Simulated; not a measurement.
The cost of calculations on CuSb

The system is a crystal of composition CuSb. A run at the r²SCAN level (8 atoms, 4×10×6 k mesh) took 2.3 min, on 1 thread of an Arm Neoverse V1. Every run below took under five minutes.

Cell: 8 atoms, space group Pnma, edges of 8.365, 3.379 and 5.404 Å, angles of 90°, 19.10 Å³ per atom. Single points with forces and stress, computed with an electronic-structure code. Settings: a 4×10×6 k mesh; no spin polarisation. Each run used 1 thread of an Arm Neoverse V1.

Method  Basis        Gap (eV)  Pressure (GPa)  Largest force (eV/Å)  Wall time  Notes
PBE     PAW, 420 eV  none      0.0             0.003                 4.6 min    also bands on a path, DOS, Bader charges and populations
r²SCAN  PAW, 500 eV  none      −2.3            0.114                 2.3 min

No ratio is drawn from the two times, since the runs differ in settings.

The r²SCAN run was launched with:
    dft run input.yaml --threads 1 --pin off --max-ram 2560MiB --backend cpu --events-out ev --progress --plain --runs-dir out

Each time is the wall time of a single run on a host shared with other jobs, which makes it rough. The times of the program are those of a development build of December 2026. The results hold for the settings shown, and need not be converged.
